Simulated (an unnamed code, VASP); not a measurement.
# The cost of calculations on LaAgS2

The system is a crystal of composition LaAgS2. A run at the G₀W₀@PBE level (4 atoms, 4×4×4 k mesh) finished in 25 min in VASP, with 1 MPI rank on an Intel Xeon.

Cell: 4 atoms, space group R-3m, edges of 6.419 Å, angles of 38.8°, 23.30 Å³ per atom. Single points, run with VASP 6.6.1. Settings: no spin polarisation.

| Method | Basis | k mesh | Gap (eV) | Pressure (GPa) | Largest force (eV/Å) | Wall time | Hardware | Notes |
| --- | --- | --- | --- | --- | --- | --- | --- | --- |
| LDA | PAW (Ag, La, S), 520 eV | 6×6×6 | 2.24 | −5.6 | 0.010 | 2.1 min | 1 MPI rank, Intel Xeon | also forces, stress and fields on a grid |
| PBE | PAW (Ag, La, S), 520 eV | 6×6×6 | 2.36 | 0.1 | 0.041 | 2.1 min | 1 MPI rank, Intel Xeon | also forces, stress and fields on a grid |
| r²SCAN | PAW (Ag, La, S), 520 eV | 6×6×6 | 2.69 | −0.2 | 0.009 | 8.1 min | 1 MPI rank, Intel Xeon | also forces, stress and fields on a grid |
| G₀W₀@LDA | PAW (Ag_GW, La_GW, S_GW), 500 eV | 4×4×4 | 3.01 | – | – | 22 min | 1 MPI rank, AMD EPYC (Zen 5) | 47 bands; screening to 60 eV; PRECFOCK = Fast |
| G₀W₀@PBE | PAW (Ag_GW, La_GW, S_GW), 500 eV | 4×4×4 | 2.94 | – | – | 25 min | 1 MPI rank, Intel Xeon | 70 bands; screening to 60 eV; PRECFOCK = Fast |
| G₀W₀@r²SCAN | PAW (Ag_GW, La_GW, S_GW), 500 eV | 4×4×4 | 3.22 | – | – | 30 min | 1 MPI rank, Intel Xeon | 47 bands; screening to 60 eV; PRECFOCK = Fast |

On like hardware and at like settings, r²SCAN took about 3.8 times as long as PBE. No ratio to PBE is drawn for G₀W₀@LDA, G₀W₀@PBE or G₀W₀@r²SCAN, since the runs differ in hardware or settings. The gap is 0.33 eV wider with r²SCAN than with PBE. The 3.01 eV of G₀W₀@LDA is a quasiparticle gap; its starting point has 2.11 eV. The time of r²SCAN includes a first step with PBE, which took 1.7 min. Of the 30 min for G₀W₀@r²SCAN, the GW step itself took 16 min.

The starting cell is the same as above. Relaxation of cell and atoms, computed with the unnamed code. Further output: fields on a grid. Settings: plane waves to 420 eV with PAW; a 4×4×4 k mesh; no spin polarisation. HSE06 result: relaxed volume 23.46 Å³/atom, gap 3.15 eV.

Starting cell: 4 atoms, space group R-3m, edges of 6.414 Å, angles of 38.9°, 23.39 Å³ per atom. Relaxations of cell and atoms, computed with VASP 6.6.1. Settings: plane waves to 600 eV with PAW (Ag, La, S); a 6×6×6 k mesh; no spin polarisation. Hardware for each run: 1 MPI rank on an Intel Xeon 6975P-C (Granite Rapids).

| Method | Relaxed volume (Å³/atom) | Gap (eV) | Wall time |
| --- | --- | --- | --- |
| PBEsol | 21.89 | 2.17 | 15 min |
| r²SCAN | 23.24 | 2.68 | 27 min |

No cost ratio is given, because of possibly different numbers of steps. The cell relaxes to 23.24 Å³ per atom with r²SCAN, against 21.89 with PBEsol. The time of r²SCAN includes a first step with PBE, which took 90 s. A busy host probably lengthened the run of PBEsol.

Each step of the G₀W₀@PBE run was launched with `mpirun -np 1 vasp_std > vasp.out`.

Times are wall-clock times, each measured once on a host shared with other jobs, which makes it rough. The unnamed code was a development build of December 2026. Gaps are read on the k mesh, which can miss the band edges. Results belong to these settings; their convergence is not shown here.
